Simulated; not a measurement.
# The cost of calculations on Si3H4Te

Si3H4Te has 8 atoms, and is taken here as neutral and with spin multiplicity 1. A run at the r²SCAN-D4/def2-SVP level (100 basis functions) needed 1.2 s, on 2 threads of an Intel Xeon 6975P-C (Granite Rapids). Every run below took under ten seconds.

Neighbour distances: Si–Te 2.58 to 2.72 Å, Si–Si 2.33 to 2.34 Å, Te–H 1.63 Å, Si–H 1.46 to 1.48 Å. No bond of normal length joins Si3H3Te and H, which come within 2.15 Å. Single points, run with an electronic-structure code. Each one ran with 2 threads of an Intel Xeon 6975P-C (Granite Rapids).

| Method | Basis | Energy (hartree) | HOMO–LUMO gap (eV) | Wall time | Notes |
| --- | --- | --- | --- | --- | --- |
| r²SCAN-D4 | def2-SVP (100 functions) | −1138.54166 | 2.09 | 1.2 s | no search from other starts; core potential |
| HF | STO-3G (58 functions) | −7406.08733 | – | 0.34 s |  |

No ratio is drawn from the two times, since the runs differ in settings.

The r²SCAN-D4/def2-SVP run was launched with `dft run input.yaml --threads 2 --pin off --max-ram 4350MiB --events-out events.jsonl --progress --plain --runs-dir runs`.

Each time is the wall time of a single run on a host shared with other jobs, which makes it rough. The program was a development build of December 2026, and later builds may differ in speed. Unless noted, its times include a search for a lower state from other starts. Results belong to these settings; their convergence is not shown here.
